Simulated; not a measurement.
# What HF and r²SCAN cost for C2H8BNNa

C2H8BNNa has 13 atoms, and is taken here with a charge of +1 and with spin multiplicity 1. A run at the r²SCAN-D4/def2-SVP level (111 basis functions) finished in 2.4 s, on 2 threads of an Arm Neoverse V1. Every run below took under ten seconds.

Neighbour distances include: Na–C 2.64 Å, Na–B 2.50 Å, C–N 1.48 Å, B–N 1.56 Å. Single points, computed with an electronic-structure code. Each one ran with 2 threads of an Arm Neoverse V1.

| Method | Basis | Energy (hartree) | Wall time | Notes |
| --- | --- | --- | --- | --- |
| r²SCAN-D4 | def2-SVP (111 functions) | −322.44267 | 2.4 s | no search from other starts |
| HF | STO-3G (37 functions) | −317.41079 | 0.16 s |  |

No cost ratio is given, since the runs differ in settings.

The r²SCAN-D4/def2-SVP run was launched with `dft run input.yaml --threads 2 --pin off --max-ram 4350MiB --events-out events.jsonl --progress --plain --runs-dir runs`.

Times are wall-clock times, each measured once on a shared host, where other jobs can slow it. The times of the program are those of a development build of December 2026. Unless noted, its times include a search for a lower state from other starts. The results hold for the settings shown, and need not be converged.
